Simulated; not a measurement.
# C2H2OSn at 2 levels of theory: results, times and hardware

C2H2OSn (SMILES C#[C][Sn][OH]) has 6 atoms, and is taken here as neutral and with spin multiplicity 1. A run at the r²SCAN-D4/def2-SVP level (78 basis functions) finished in 0.91 s, on 2 threads of an Intel Xeon at 2.7 GHz.

Neighbour distances include: Sn–O 2.04 Å, Sn–C 2.20 Å, C–C 1.21 Å, O–H 0.95 Å. Single points, computed with an electronic-structure code. Each one ran with 2 threads of an Intel Xeon at 2.7 GHz.

| Method | Basis | Energy (hartree) | Wall time | Notes |
| --- | --- | --- | --- | --- |
| r²SCAN-D4 | def2-SVP (78 functions) | −366.74810 | 0.91 s | no search from other starts; core potential |
| HF | STO-3G (44 functions) | −6112.99234 | 0.41 s |  |

No cost ratio is given, since the runs differ in settings.

The r²SCAN-D4/def2-SVP run was launched with `dft run input.yaml --threads 2 --pin off --max-ram 4350MiB --events-out events.jsonl --progress --plain --runs-dir runs`.

Times are wall-clock times, each measured once on a host shared with other jobs, which makes it rough. The program was a development build of December 2026, and later builds may differ in speed. Unless noted, its times include a search for a lower state from other starts. The results hold for the settings shown, and need not be converged.
